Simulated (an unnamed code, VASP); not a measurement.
# LiRu at 2 levels of theory: results, times and hardware

The system is a crystal of composition LiRu. A relaxation of cell and atoms at the r²SCAN level (2 atoms, 14×14×14 k mesh) finished in 43 s in the unnamed code, on 1 thread of an Arm Neoverse V1.

Starting cell: 2 atoms, space group Pm-3m, edges of 2.875 Å, angles of 90°, 11.88 Å³ per atom. Relaxation of cell and atoms, computed with the unnamed code. Settings: plane waves to 500 eV with PAW; a 14×14×14 k mesh; no spin polarisation. r²SCAN took 43 s on 1 thread of an Arm Neoverse V1. Result: relaxed volume 11.79 Å³/atom, no gap.

Starting cell: 4 atoms, space group Pmma, edges of 4.393, 2.497 and 5.021 Å, angles of 90°, 13.77 Å³ per atom. Relaxation of cell and atoms, run with VASP 6.6.1. Settings: plane waves to 600 eV with PAW (Li_sv, Ru_pv); a 10×18×10 k mesh; no spin polarisation; PBE. Result: relaxed volume 13.75 Å³/atom, no gap.

The r²SCAN run was launched with `dft run input.yaml --threads 1 --pin off --max-ram 2560MiB --backend cpu --events-out ev --progress --plain --runs-dir out`.

Times are wall-clock times, each measured once on a host shared with other jobs, which makes it rough. The times of the unnamed code are those of a development build of December 2026. The results hold for the settings shown, and need not be converged.
